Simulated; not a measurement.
Timings for BeGa32N32: PBEsol and HSE06

The system is a supercell of composition BeGa32N32. A run at the HSE06 level (65 atoms, 1×1×1 shifted k mesh) finished in 14 s, on one NVIDIA GB200 GPU and 8 threads of an Arm Neoverse V2.

Cell: 65 atoms, edges of 8.996 Å, angles of 90°, 11.20 Å³ per atom. Single point with forces, populations and analysis of states, computed with an electronic-structure code. Settings: plane waves to 420 eV with PAW; a 1×1×1 shifted k mesh; no spin polarisation; symmetry off. HSE06 took 14 s on one NVIDIA GB200 GPU and 8 threads of an Arm Neoverse V2. Result: gap 1.22 eV, largest force 0.100 eV/Å.

At one k point in this cell, the results of HSE06 may be off.

Starting cell: 65 atoms, edges of 8.996 Å, angles of 90°, 11.20 Å³ per atom. Its atoms' positions may differ from those above. Relaxation of the atoms, computed with an electronic-structure code. Further output: populations. Settings: plane waves to 420 eV with PAW; a 1×1×1 shifted k mesh; no spin polarisation; symmetry off. PBEsol took 10 s on one NVIDIA GB200 GPU and 8 threads of an Arm Neoverse V2. Result: gap 0.96 eV.

The HSE06 run was launched with:
    dft run in.yaml --threads 8 --pin off --max-ram 118750MiB --runs-dir r --events-out ev --progress --plain --backend cuda --devices 0, --max-vram 170GiB

Times are wall-clock times, each measured once on a host shared with other jobs, which makes it rough. Other jobs may have used the GPU too. The program was a development build of December 2026, and later builds may differ in speed. Gaps lie between the cell's highest filled and lowest empty level on the k mesh. The 1×1×1 mesh is coarse, and a denser one would cost more. The results hold for the settings shown, and need not be converged.
